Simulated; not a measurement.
# CH5OS at 6 levels of theory: results, times and hardware

CH5OS has 8 atoms, and is taken here with a charge of +1 and with spin multiplicity 1. A run at the CCSD(T)/def2-TZVPP level (174 basis functions) needed 31 s, on 2 threads of an Arm Neoverse V1. Every run below took under a minute.

Neighbour distances: S–O 1.57 Å, C–O 1.47 Å, S–H 1.36 Å, C–H 1.09 Å. Single points, run with an electronic-structure code. Settings: def2-TZVPP (174 functions). Each one ran with 2 threads of an Arm Neoverse V1.

| Method | Energy (hartree) | Correlation energy (hartree) | HOMO–LUMO gap (eV) | Wall time | Notes |
| --- | --- | --- | --- | --- | --- |
| PBE-D4 | −513.94519 | – | – | 1.6 s |  |
| r²SCAN-D4 | −514.15850 | – | – | 3.6 s |  |
| B3LYP-D4 | −514.27697 | – | – | 2.3 s |  |
| PBE0-D4 | −513.98177 | – | 7.75 | 2.2 s |  |
| ωB97M-V | −514.17236 | – | – | 7.0 s |  |
| CCSD(T) | −513.55934 | −0.64619 | – | 31 s | 7 frozen orbitals |

At the same numerical settings on the same kind of machine, r²SCAN-D4 took about 2.2 times as long as PBE-D4, ωB97M-V about 4.2 times and CCSD(T) about 19 times.

The CCSD(T) run was launched with `dft run in.yaml --threads 2 --pin off --events-out ev --progress --plain --max-ram 4352MiB`.

Times are wall-clock times, each measured once on a shared host, where other jobs can slow it. The times of the program are those of a development build of December 2026. Unless noted, its times include a search for a lower state from other starts. Results belong to these settings; their convergence is not shown here.
